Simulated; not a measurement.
# What PBE and HSE06 cost for W24Se47

The system is a supercell of composition W24Se47. A run at the HSE06 level (71 atoms, 1×1×1 shifted k mesh) took 36 s, on one NVIDIA H100 GPU and 4 threads of an AMD EPYC 7R13 (Zen 3), building on an earlier run. Every run below took under a minute.

Cell: 71 atoms, edges of 11.258, 11.258 and 12.826 Å, angles of 90°, 90° and 120°, 19.83 Å³ per atom. Single points with forces, run with an electronic-structure code. Settings: no spin polarisation. Each one ran with one NVIDIA H100 GPU and 4 threads of an AMD EPYC 7R13 (Zen 3).
- PBE (plane waves to 420 eV with PAW (an earlier set); 2×2×2 shifted mesh; started from an earlier run; also populations and analysis of states): 17 s; gap 1.10 eV, largest force 0.078 eV/Å
- r²SCAN (plane waves to 500 eV with PAW (an earlier set); 2×2×2 shifted mesh): 9.1 s; gap 1.21 eV, largest force 0.366 eV/Å
- HSE06 (plane waves to 420 eV with PAW (an earlier set); 1×1×1 shifted mesh; started from an earlier run; also populations and analysis of states): 36 s; gap 1.90 eV, largest force 0.608 eV/Å

No ratio to PBE is drawn for r²SCAN or HSE06, since the runs differ in settings.

Times are wall-clock times, each measured once on a shared host, where other jobs can slow it. Other jobs may have used the GPU too. The program was a development build of December 2026, and later builds may differ in speed. Gaps lie between the cell's highest filled and lowest empty level on the k mesh. Results belong to these settings; their convergence is not shown here.
